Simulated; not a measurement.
The cost of calculations on C2H9AlN

C2H9AlN (SMILES [NH3+]C[CH2][AlH2]) has 13 atoms, and is taken here with a charge of +1 and with spin multiplicity 1. A run at the r²SCAN-D4/def2-SVP level (105 basis functions) needed 2.0 s, on 2 threads of an Intel Xeon at 2.7 GHz. Every run below took under ten seconds.

Neighbour distances include: Al–C 2.05 Å, C–N 1.52 Å, C–C 1.51 Å, Al–H 1.53 to 1.54 Å. Single points, computed with an electronic-structure code. Each run used 2 threads of an Intel Xeon at 2.7 GHz.

Method     Basis                     Energy (hartree)  Wall time  Notes
r²SCAN-D4  def2-SVP (105 functions)  −378.25409        2.0 s      no search from other starts
HF         STO-3G (33 functions)     −372.65323        0.29 s

No ratio is drawn from the two times, since the runs differ in settings.

The r²SCAN-D4/def2-SVP run was launched with:
    dft run input.yaml --threads 2 --pin off --max-ram 4350MiB --events-out events.jsonl --progress --plain --runs-dir runs

Times are wall-clock times, each measured once on a shared host, where other jobs can slow it. The program was a development build of December 2026, and later builds may differ in speed. Unless noted, its times include a search for a lower state from other starts. The results hold for the settings shown, and need not be converged.
